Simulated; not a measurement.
The cost of calculations on CH4S2Si

CH4S2Si (SMILES S=C=S.[SiH4]) has 8 atoms, and is taken here as neutral and with spin multiplicity 1. A run at the CCSD(T)/def2-TZVPPD level (255 basis functions) took 83 s, on 4 threads of an Arm Neoverse V1. Every run below took under five minutes.

Neighbour distances: C–S 1.55 Å, Si–H 1.48 to 1.49 Å. No bond of normal length joins SiH4 and CS2, which come within 3.33 Å. Single points, run with an electronic-structure code. Hardware for each run: 4 threads of an Arm Neoverse V1.

Method     Basis                        Energy (hartree)  Correlation energy (hartree)  HOMO–LUMO gap (eV)  Wall time  Notes
BLYP-D4    def2-TZVPPD (255 functions)  −1126.42237       –                             –                   2.5 s
PBE-D4     def2-TZVPPD (255 functions)  −1125.88381       –                             –                   2.2 s
B97M-V     def2-TZVPPD (255 functions)  −1126.14843       –                             –                   8.0 s
r²SCAN-D4  def2-TZVPPD (255 functions)  −1126.31881       –                             –                   4.6 s
HF         STO-3G (36 functions)        −1111.63141       –                             –                   0.10 s
HSE06-D4   def2-TZVPPD (255 functions)  −1125.94607       –                             –                   3.2 s
PBE0-D4    def2-TZVPPD (255 functions)  −1125.96965       –                             5.79                3.3 s
ωB97M-V    def2-TZVPPD (255 functions)  −1126.32633       –                             –                   8.5 s
B2PLYP     def2-TZVPPD (255 functions)  −1126.01496       –                             –                   5.5 s      16 frozen orbitals
MP2        def2-QZVPPD (429 functions)  −1124.93906       −0.69114                      –                   16 s       16 frozen orbitals
CCSD(T)    def2-TZVPPD (255 functions)  −1124.94210       −0.72607                      –                   83 s       16 frozen orbitals

With matching settings and hardware, ωB97M-V/def2-TZVPPD took about 3.9 times as long as PBE-D4/def2-TZVPPD, B2PLYP/def2-TZVPPD about 2.5 times and CCSD(T)/def2-TZVPPD about 38 times. No ratio to PBE-D4/def2-TZVPPD is drawn for MP2/def2-QZVPPD, since the runs differ in settings.

Neighbour distances at the start: C–S 1.57 Å, Si–H 1.50 Å. No bond of normal length joins SiH4 and CS2, which come within 3.27 Å. Geometry optimisations, run with an electronic-structure code. Settings: def2-SVPD (130 functions).

Method   Energy (hartree)  Correlation energy (hartree)  Dipole (D)  Wall time  Hardware
PBE0-D4  −1125.55709       –                             0.14        2.4 min    1 thread, Arm Neoverse N1
MP2      −1124.33768       −0.54017                      –           93 s       1 thread, Arm Neoverse V2

No ratio is drawn from the two times, since the runs differ in hardware.

The CCSD(T)/def2-TZVPPD run was launched with:
    dft run in.yaml --threads 4 --pin off --events-out ev --progress --plain --max-ram 9574MiB

Each time is the wall time of a single run on a host shared with other jobs, which makes it rough. The program was a development build of December 2026, and later builds may differ in speed. Unless noted, its times include a search for a lower state from other starts. The results hold for the settings shown, and need not be converged.
